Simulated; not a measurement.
Timings for Ti4P: PBE and r²SCAN

The system is a crystal of composition Ti4P. A run at the r²SCAN level (10 atoms, 6×6×6 k mesh) took 2.6 min, on 1 thread of an Arm Neoverse N1.

Starting cell: 10 atoms, space group Ccce, edges of 5.600, 5.600 and 5.480 Å, angles of 90°, 90° and 121.1°, 14.72 Å³ per atom. Relaxation of cell and atoms, computed with an electronic-structure code. Settings: plane waves to 420 eV with PAW; a 4×4×3 k mesh; no spin polarisation. PBE took 2.0 min on 1 thread of an Arm Neoverse N1. Result: relaxed volume 16.83 Å³/atom, no gap.

Another cell: 10 atoms, space group Ccce, edges of 5.957, 5.957 and 5.611 Å, angles of 90°, 90° and 122.7°, 16.76 Å³ per atom. Single point with forces and stress, computed with an electronic-structure code. Settings: plane waves to 500 eV with PAW; a 6×6×6 k mesh; no spin polarisation. r²SCAN took 2.6 min on 1 thread of an Arm Neoverse N1. Result: no gap, pressure −1.1 GPa, largest force 0.076 eV/Å.

The r²SCAN run was launched with:
    dft run input.yaml --threads 1 --pin off --max-ram 2560MiB --backend cpu --events-out ev --progress --plain --runs-dir out

Times are wall-clock times, each measured once on a host shared with other jobs, which makes it rough. The times of the program are those of a development build of December 2026. Results belong to these settings; their convergence is not shown here.
